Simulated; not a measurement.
# How long does PBE0 take for Mo2Cl6?

Mo2Cl6 has 8 atoms, and is taken here with a charge of +1 and with spin multiplicity 2. A run at the PBE0-D4/def2-TZVP level (302 basis functions) finished in 3.1 min, on 4 threads of an Arm Neoverse V2. Every run below took under five minutes.

Neighbour distances: Mo–Mo 2.23 Å, Mo–Cl 2.25 Å. Single points, run with an electronic-structure code. Settings: def2-TZVP (302 functions); unrestricted; no search from other starts; core potential. Each one ran with 4 threads of an Arm Neoverse V2.
- LDA (started from an earlier run): 18 s; energy −2888.64858 hartree
- PBE-D4 (started from an earlier run): 35 s; energy −2896.72702 hartree
- PBE0-D4: 3.1 min; energy −2896.79862 hartree

No ratio to PBE-D4 is drawn for PBE0-D4, since the runs differ in settings.

The PBE0-D4 run was launched with `dft run in.yaml --threads 4 --pin off --events-out ev --progress --plain --max-ram 4787MiB`.

Times are wall-clock times, each measured once on a host shared with other jobs, which makes it rough. The program was a development build of December 2026, and later builds may differ in speed. The results hold for the settings shown, and need not be converged.
